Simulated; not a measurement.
How long does CCSD(T) take for C3H5Si?

C3H5Si has 9 atoms, and is taken here with a charge of +1 and with spin multiplicity 1. A run at the CCSD(T)/def2-TZVPP level (205 basis functions) took 34 s, on 2 threads of an AMD EPYC 9R14 (Zen 4). Every run below took under a minute.

Neighbour distances: Si–C 1.79 Å, C–C 1.34 to 1.52 Å, C–H 1.08 to 1.13 Å. Single points, run with an electronic-structure code. Settings: def2-TZVPP (205 functions). Each run used 2 threads of an AMD EPYC 9R14 (Zen 4).

Method     Energy (hartree)  Correlation energy (hartree)  HOMO–LUMO gap (eV)  Wall time  Notes
PBE-D4     −406.20546        –                             –                   1.5 s
r²SCAN-D4  −406.40184        –                             –                   2.7 s
B3LYP-D4   −406.54446        –                             –                   1.8 s
PBE0-D4    −406.24212        –                             4.53                2.0 s
ωB97M-V    −406.43318        –                             –                   5.5 s
CCSD(T)    −405.79608        −0.63401                      –                   34 s       8 frozen orbitals

At the same numerical settings on the same kind of machine, r²SCAN-D4 took about 1.8 times as long as PBE-D4, ωB97M-V about 3.7 times and CCSD(T) about 22 times.

The CCSD(T) run was launched with:
    dft run in.yaml --threads 2 --pin off --events-out ev --progress --plain --max-ram 4352MiB

Times are wall-clock times, each measured once on a shared host, where other jobs can slow it. The program was a development build of December 2026, and later builds may differ in speed. Unless noted, its times include a search for a lower state from other starts. Results belong to these settings; their convergence is not shown here.
